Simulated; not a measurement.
# What PBEsol and HSE06 cost for Si48C47Bi

The system is a supercell of composition Si48C47Bi. A run at the HSE06 level (96 atoms, 1×1×1 shifted k mesh) took 48 s, on one NVIDIA GB300 GPU and 8 threads of an Arm Neoverse V2. Every run below took under a minute.

Cell: 96 atoms, edges of 9.234, 10.663 and 10.076 Å, angles of 90°, 10.33 Å³ per atom. Single point with forces, populations and analysis of states, run with an electronic-structure code. Settings: plane waves to 420 eV with PAW; a 1×1×1 shifted k mesh; spin-polarised; symmetry off. HSE06 took 48 s on one NVIDIA GB300 GPU and 8 threads of an Arm Neoverse V2. Result: largest force 0.334 eV/Å.

At one k point in this cell, the results of HSE06 may be off.

Starting cell: 96 atoms, edges of 9.234, 10.663 and 10.076 Å, angles of 90°, 10.33 Å³ per atom. Its atoms' positions may differ from those above. Relaxation of the atoms, run with an electronic-structure code. Further output: populations. Settings: plane waves to 420 eV with PAW; a 1×1×1 shifted k mesh; spin-polarised; symmetry off. PBEsol took 12 s on one NVIDIA GB300 GPU and 8 threads of an Arm Neoverse V2. Result: gap 0.18 eV, net moment 1.00 μB.

The HSE06 run was launched with `dft run in.yaml --threads 8 --pin off --max-ram 118750MiB --runs-dir r --events-out ev --progress --plain --backend cuda --devices 0,`.

Times are wall-clock times, each measured once on a shared host, where other jobs can slow it. Other jobs may have used the GPU too. The program was a development build of December 2026, and later builds may differ in speed. With spin, its times can include a search for a lower state. Gaps lie between the cell's highest filled and lowest empty level on the k mesh. Results belong to these settings; their convergence is not shown here.
